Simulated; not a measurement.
# What HF and r²SCAN cost for C2H9GaOSi

C2H9GaOSi has 14 atoms, and is taken here as neutral and with spin multiplicity 1. A run at the r²SCAN-D4/def2-SVP level (137 basis functions) needed 3.6 s, on 2 threads of an Arm Neoverse V1. Every run below took under ten seconds.

Neighbour distances include: Ga–Si 2.41 Å, Ga–O 2.17 Å, Ga–C 2.05 to 2.06 Å, C–O 1.49 Å. Single points, computed with an electronic-structure code. Each run used 2 threads of an Arm Neoverse V1.

| Method | Basis | Energy (hartree) | HOMO–LUMO gap (eV) | Wall time | Notes |
| --- | --- | --- | --- | --- | --- |
| r²SCAN-D4 | def2-SVP (137 functions) | −2370.58484 | 4.89 | 3.6 s | no search from other starts |
| HF | STO-3G (51 functions) | −2340.35636 | – | 0.44 s |  |

No ratio is drawn from the two times, since the runs differ in settings.

The r²SCAN-D4/def2-SVP run was launched with `dft run input.yaml --threads 2 --pin off --max-ram 5220MiB --events-out events.jsonl --progress --plain --runs-dir runs`.

Times are wall-clock times, each measured once on a host shared with other jobs, which makes it rough. The program was a development build of December 2026, and later builds may differ in speed. Unless noted, its times include a search for a lower state from other starts. The results hold for the settings shown, and need not be converged.
